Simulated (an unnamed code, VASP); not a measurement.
# MnSb2Te4 at 2 levels of theory: results, times and hardware

The system is a crystal of composition MnSb2Te4. A relaxation of cell and atoms at the r²SCAN-D3(BJ) level (14 atoms, 8×8×8 k mesh) finished in 10 min in the unnamed code, on 8 threads of an Arm Neoverse V1, building on an earlier run.

Starting cell: 14 atoms, space group R-3m, edges of 27.381 Å, angles of 8.9°, 30.37 Å³ per atom. Relaxation of cell and atoms, computed with the unnamed code. Further output: populations. Settings: plane waves to 500 eV with PAW; an 8×8×8 k mesh; spin-polarised; started from an earlier run. r²SCAN-D3(BJ) took 10 min on 8 threads of an Arm Neoverse V1. Result: relaxed volume 30.38 Å³/atom, gap 0.51 eV.

Another cell: 7 atoms, space group R-3m, edges of 13.468 Å, angles of 18.2°, 29.65 Å³ per atom. Single point with forces, stress, populations and fields on a grid, computed with VASP 6.6.1. Settings: plane waves to 500 eV with PAW (Mn_pv, Sb, Te); an 8×8×8 k mesh; spin-polarised; PBE-D3(BJ)+U (U = 3.9 eV on Mn). Result: gap 0.09 eV, pressure 0.1 GPa, largest force 0.026 eV/Å, net moment 5.00 μB.

The r²SCAN-D3(BJ) run was launched with `dft run input.yaml --threads 8 --pin off --max-ram 22528MiB --backend cpu --events-out ev --progress --plain --runs-dir out`.

Times are wall-clock times, each measured once on a host shared with other jobs, which makes it rough. The unnamed code was a development build of December 2026, and later builds may differ in speed. With spin, its times can include a search for a lower state. Gaps are read on the k mesh, which can miss the band edges. Results belong to these settings; their convergence is not shown here.
